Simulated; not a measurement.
# Al13N13H30 at 2 levels of theory: results, times and hardware

Al13N13H30 has 56 atoms, and is taken here with a charge of −1 and with spin multiplicity 2. A run at the PBE0-D4/def2-SVP level (566 basis functions) needed 12 s, on one NVIDIA H100 GPU and 2 threads of an AMD EPYC 7R13 (Zen 3).

Neighbour distances: Al–N 1.86 to 1.97 Å, Al–H 1.59 to 1.61 Å, N–H 1.03 Å. Single points, run with an electronic-structure code. Settings: def2-SVP (566 functions); unrestricted; no search from other starts; density fitting. Hardware for each run: one NVIDIA H100 GPU and 2 threads of an AMD EPYC 7R13 (Zen 3).

| Method | Energy (hartree) | Wall time | Notes |
| --- | --- | --- | --- |
| PBE-D4 | −3878.69399 | 8.1 s | started from an earlier run |
| PBE0-D4 | −3879.08864 | 12 s |  |

No cost ratio is given, since the runs differ in settings. The highest filled level lies above zero in at least one run, where the extra charge is then held only by the finite basis.

The PBE0-D4 run was launched with `dft run in.yaml --threads 2 --pin off --events-out ev --progress --plain --max-ram 22528MiB --backend cuda --devices 0, --max-vram 18GiB`.

Times are wall-clock times, each measured once on a host shared with other jobs, which makes it rough. Other jobs may have used the GPU too. The times of the program are those of a development build of December 2026. Results belong to these settings; their convergence is not shown here.
